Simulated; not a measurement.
GaSi2H2OCl: results and run times by method

GaSi2H2OCl has 7 atoms, and is taken here as neutral and with spin multiplicity 1. A run at the r²SCAN-D4/def2-SVP level (110 basis functions) took 1.4 s, on 2 threads of an Intel Xeon 6975P-C (Granite Rapids).

Neighbour distances include: Ga–Cl 2.61 Å, Ga–O 1.96 Å, Si–Cl 2.23 Å, Si–Si 2.34 Å. Single points, run with an electronic-structure code. Each run used 2 threads of an Intel Xeon 6975P-C (Granite Rapids).

Method     Basis                     Energy (hartree)  HOMO–LUMO gap (eV)  Wall time  Notes
r²SCAN-D4  def2-SVP (110 functions)  −3039.77200       2.12                1.4 s      no search from other starts
HF         STO-3G (52 functions)     −3001.68569       –                   1.5 s

No cost ratio is given, since the runs differ in settings.

The r²SCAN-D4/def2-SVP run was launched with:
    dft run input.yaml --threads 2 --pin off --max-ram 4350MiB --events-out events.jsonl --progress --plain --runs-dir runs

Times are wall-clock times, each measured once on a host shared with other jobs, which makes it rough. The program was a development build of December 2026, and later builds may differ in speed. Unless noted, its times include a search for a lower state from other starts. The results hold for the settings shown, and need not be converged.
